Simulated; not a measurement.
# ZnH4SO: results and run times by method

ZnH4SO has 7 atoms, and is taken here as neutral and with spin multiplicity 1. A run at the CCSD(T)/def2-TZVPP level (193 basis functions) took 40 s, on 4 threads of an Arm Neoverse V1. Every run below took under a minute.

Neighbour distances include: Zn–S 2.15 Å, Zn–O 1.78 Å, S–H 1.34 Å, O–H 0.96 Å. No bond of normal length joins ZnH2SO and H2, which come within 2.58 Å. The geometry need not be a minimum. Single points, computed with an electronic-structure code. Each run used 4 threads of an Arm Neoverse V1.

| Method | Basis | Energy (hartree) | Correlation energy (hartree) | HOMO–LUMO gap (eV) | Wall time | Notes |
| --- | --- | --- | --- | --- | --- | --- |
| LDA | def2-TZVPP (193 functions) | −2250.45166 | – | – | 0.80 s |  |
| PBE-D4 | def2-TZVPP (193 functions) | −2254.77178 | – | – | 1.2 s |  |
| B97M-V | def2-TZVPP (193 functions) | −2254.80891 | – | – | 6.5 s |  |
| r²SCAN-D4 | def2-TZVPP (193 functions) | −2255.21464 | – | – | 2.9 s |  |
| HF | STO-3G (36 functions) | −2226.54893 | – | – | 0.30 s |  |
| B3LYP-D4 | def2-TZVPP (193 functions) | −2255.37351 | – | – | 1.6 s |  |
| PBE0-D4 | def2-TZVPP (193 functions) | −2254.82135 | – | 6.56 | 1.9 s |  |
| ωB97M-V | def2-TZVPP (193 functions) | −2255.13761 | – | – | 6.0 s |  |
| PBE-QIDH | def2-TZVPP (193 functions) | −2254.47928 | – | – | 3.4 s | 15 frozen orbitals |
| MP2 | def2-QZVPP (347 functions) | −2253.69148 | −1.03832 | – | 9.0 s | 15 frozen orbitals |
| RPA@PBE | def2-TZVPP (193 functions) | −2253.91133 | −1.38454 | – | 3.0 s | 15 frozen orbitals |
| CCSD(T) | def2-TZVPP (193 functions) | −2253.56802 | −0.97378 | – | 40 s | 15 frozen orbitals |

With matching settings and hardware, PBE-QIDH/def2-TZVPP took about 2.7 times as long as PBE-D4/def2-TZVPP, RPA@PBE/def2-TZVPP about 2.4 times and CCSD(T)/def2-TZVPP about 32 times. No ratio to PBE-D4/def2-TZVPP is drawn for MP2/def2-QZVPP, since the runs differ in settings.

The CCSD(T)/def2-TZVPP run was launched with `dft run in.yaml --threads 4 --pin off --events-out ev --progress --plain --max-ram 9574MiB`.

Each time is the wall time of a single run on a shared host, where other jobs can slow it. The times of the program are those of a development build of December 2026. Unless noted, its times include a search for a lower state from other starts. Results belong to these settings; their convergence is not shown here.
